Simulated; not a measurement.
# CHP at 12 levels of theory: results, times and hardware

CHP has 3 atoms, and is taken here with a charge of +1 and with spin multiplicity 4, which need not be its ground state. A run at the CCSD(T)/def2-QZVPP level (157 basis functions) took 11 s, on 4 threads of an Arm Neoverse V2. Every run below took under a minute.

Neighbour distances: C–P 1.67 Å, C–H 1.09 Å. Single points, run with an electronic-structure code.

| Method | Basis | Energy (hartree) | Correlation energy (hartree) | Wall time | Hardware | Notes |
| --- | --- | --- | --- | --- | --- | --- |
| PBE | 6-31G (24 functions) | −379.24184 | – | 1.4 s | 1 thread, AMD EPYC 7R13 (Zen 3) | unrestricted |
| r²SCAN | 6-31G (24 functions) | −379.40293 | – | 1.7 s | 1 thread, AMD EPYC 7R13 (Zen 3) | unrestricted; also forces |
| HF | 6-31G (24 functions) | −378.66380 | – | 0.24 s | 1 thread, AMD EPYC 7R13 (Zen 3) | unrestricted |
| B3LYP | 6-31G (24 functions) | −379.47191 | – | 0.58 s | 1 thread, AMD EPYC 7R13 (Zen 3) | unrestricted |
| BHLYP | 6-31G (24 functions) | −379.43648 | – | 0.55 s | 1 thread, AMD EPYC 7R13 (Zen 3) | unrestricted |
| PBE0 | 6-31G (24 functions) | −379.27528 | – | 0.62 s | 1 thread, AMD EPYC 7R13 (Zen 3) | unrestricted; also forces |
| B2PLYP | 6-31G (24 functions) | −379.25573 | – | 0.58 s | 1 thread, AMD EPYC 7R13 (Zen 3) | 6 frozen orbitals; unrestricted |
| RPA@PBE | 6-31G (24 functions) | −378.83091 | −0.17837 | 2.2 s | 1 thread, AMD EPYC 7R13 (Zen 3) | 6 frozen orbitals; unrestricted |
| CCSD(T) | 6-31G (24 functions) | −378.76601 | −0.10221 | 1.2 s | 1 thread, AMD EPYC 7R13 (Zen 3) | 6 frozen orbitals; unrestricted; also forces |
| CCSD(T) | def2-QZVPP (157 functions) | −379.01369 | −0.24277 | 11 s | 4 threads, Arm Neoverse V2 | 6 frozen orbitals; unrestricted |
| CCSDT(Q) | 6-31G (24 functions) | −378.76683 | −0.10303 | 2.7 s | 1 thread, AMD EPYC 7R13 (Zen 3) | 6 frozen orbitals; unrestricted |
| CCSDTQ | 6-31G (24 functions) | −378.76685 | −0.10305 | 12 s | 1 × NVIDIA H100 + 2 threads, AMD EPYC 7R13 (Zen 3) | 6 frozen orbitals; unrestricted |
| full CI | 6-31G (24 functions) | −378.76684 | – | 12 s | 1 × NVIDIA H100 + 2 threads, AMD EPYC 7R13 (Zen 3) | 6 frozen orbitals; restricted open-shell |

No ratio to PBE/6-31G is drawn for the higher levels, because of different hardware or settings or searches for a lower state. CCSDTQ/6-31G lies 0.84 millihartree below CCSD(T)/6-31G.

The CCSD(T)/def2-QZVPP run was launched with `dft run in.yaml --threads 4 --pin off --events-out ev --progress --plain --max-ram 9574MiB`.

Times are wall-clock times, each measured once on a shared host, where other jobs can slow it. Other jobs may have used the GPU too. The program was a development build of December 2026, and later builds may differ in speed. Unless noted, its times include a search for a lower state from other starts. The results hold for the settings shown, and need not be converged.
